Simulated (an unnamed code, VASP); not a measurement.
# How long does r²SCAN take for WCuO4?

The system is a periodic cell of composition WCuO4. A run at the r²SCAN+U level (12 atoms, 4×4×4 shifted k mesh) finished in 5.6 min in VASP, with 4 MPI ranks on an Intel Xeon Platinum 8559C (Emerald Rapids).

Starting cell: 12 atoms, edges of 4.609, 5.542 and 5.053 Å, angles of 90.5°, 86.8° and 89.8°, 10.74 Å³ per atom. Relaxation of the atoms, run with the unnamed code. Further output: DOS, populations and fields on a grid. Settings: plane waves to 420 eV with PAW; a 4×3×4 shifted k mesh; spin-polarised; symmetry off; started from an earlier run; PBE+U (U = 3.78 eV on Cu, 3.16 eV on W). Result: gap 1.06 eV.

Another cell: 12 atoms, space group P2/c, edges of 4.704, 5.499 and 5.089 Å, angles of 90°, 83.7° and 90°, 10.90 Å³ per atom. Single point with forces, stress and fields on a grid, run with VASP 6.6.1. Settings: plane waves to 660 eV with PAW (Cu, O, W_sv); a 4×4×4 shifted k mesh; no spin polarisation. r²SCAN+U (U = 5.88 eV on Cu, 2.78 eV on W) took 5.6 min with 4 MPI ranks on an Intel Xeon Platinum 8559C (Emerald Rapids). Result: no gap, pressure 4.0 GPa, largest force 1.233 eV/Å.

The forces show that the atoms are well away from equilibrium. The time of r²SCAN+U includes a first step with PBE, which took 1.9 min.

Each step of the r²SCAN+U run was launched with `mpirun -np 4 vasp_std > vasp.out`.

Each time is the wall time of a single run on a shared host, where other jobs can slow it. The unnamed code was a development build of December 2026. Gaps are read on the k mesh, which can miss the band edges. Some runs may not have reached the lowest state. The results hold for the settings shown, and need not be converged.
